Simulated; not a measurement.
# SiO2: results and run times by method

The system is a periodic cell of composition SiO2. A run at the HSE06 level (72 atoms, 1×1×1 shifted k mesh) finished in 71 s, on one NVIDIA H100 GPU and 1 thread of an AMD EPYC 7R13 (Zen 3).

Cell: 72 atoms, space group P1, edges of 9.921, 9.921 and 10.908 Å, angles of 90°, 90° and 120°, 12.91 Å³ per atom. Single points with forces, populations and analysis of states, run with an electronic-structure code. Settings: a 1×1×1 shifted k mesh; no spin polarisation; symmetry off. Each one ran with one NVIDIA H100 GPU and 1 thread of an AMD EPYC 7R13 (Zen 3).
- r²SCAN (plane waves to 500 eV with PAW): 23 s; gap 6.76 eV, largest force 4.089 eV/Å
- HSE06 (plane waves to 420 eV with PAW): 71 s; gap 7.96 eV, largest force 4.067 eV/Å

No cost ratio is given, since the runs differ in settings. The forces show that the atoms are well away from equilibrium. A busy host probably lengthened the run of r²SCAN.

The HSE06 run was launched with `dft run in.yaml --threads 1 --pin off --max-ram 30400MiB --runs-dir r --events-out ev --progress --plain --backend cuda --devices 0, --max-vram 18GiB`.

Each time is the wall time of a single run on a shared host, where other jobs can slow it. Other jobs may have used the GPU too. The times of the program are those of a development build of December 2026. Gaps are read on the k mesh, which can miss the band edges. The 1×1×1 mesh is coarse, and a denser one would cost more. Results belong to these settings; their convergence is not shown here.
